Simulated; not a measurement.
# What PBE and HSE06 cost for MgO

The system is a crystal of composition MgO. A run at the HSE06 level (16 atoms, 6×6×6 k mesh) took 3.4 min, on one NVIDIA H100 GPU and 2 threads of an AMD EPYC 7R13 (Zen 3). Every run below took under five minutes.

Cell: 16 atoms, space group R-3m, edges of 19.821 Å, angles of 8.6°, 9.37 Å³ per atom. Single points with forces, stress and bands on a path, computed with an electronic-structure code. Settings: no spin polarisation. Each one ran with one NVIDIA H100 GPU and 2 threads of an AMD EPYC 7R13 (Zen 3).

| Method | Basis | k mesh | Gap (eV) | Pressure (GPa) | Largest force (eV/Å) | Wall time | Notes |
| --- | --- | --- | --- | --- | --- | --- | --- |
| PBE | PAW, 420 eV | 10×10×10 | 4.17 | 5.5 | 0.010 | 7.4 s |  |
| r²SCAN | PAW, 500 eV | 10×10×10 | 4.99 | 0.0 | 0.000 | 6.5 s |  |
| HSE06 | PAW, 420 eV | 6×6×6 | 5.85 | −0.4 | 0.028 | 3.4 min |  |
| PBE0 | PAW, 420 eV | 6×6×6 | 6.59 | −0.3 | 0.027 | 3.2 min | also fields on a grid |

No ratio to PBE is drawn for r²SCAN, HSE06 or PBE0, since the runs differ in settings.

Starting cell: 16 atoms, space group R-3m, edges of 20.057 Å, angles of 8.6°, 9.70 Å³ per atom. Relaxations of cell and atoms, run with an electronic-structure code. Settings: no spin polarisation.

| Method | Basis | k mesh | Relaxed volume (Å³/atom) | Gap (eV) | Wall time | Hardware | Notes |
| --- | --- | --- | --- | --- | --- | --- | --- |
| PBE | PAW (an earlier set), 420 eV | 9×9×9 | 9.71 | 3.89 | 20 s | 8 threads, Intel Xeon Platinum 8581C (Emerald Rapids) | also fields on a grid |
| r²SCAN | PAW, 500 eV | 6×6×6 | 9.37 | 5.00 | 87 s | 1 thread, Intel Xeon 6975P-C (Granite Rapids) |  |

No cost ratio is given, since the runs differ in hardware and settings.

The r²SCAN (relaxation) run was launched with `dft run input.yaml --threads 1 --pin off --max-ram 3072MiB --backend cpu --events-out ev --progress --plain --runs-dir out`.

Times are wall-clock times, each measured once on a host shared with other jobs, which makes it rough. Other jobs may have used the GPU too. The times of the program are those of a development build of December 2026. Gaps are read on the k mesh, which can miss the band edges. The results hold for the settings shown, and need not be converged.
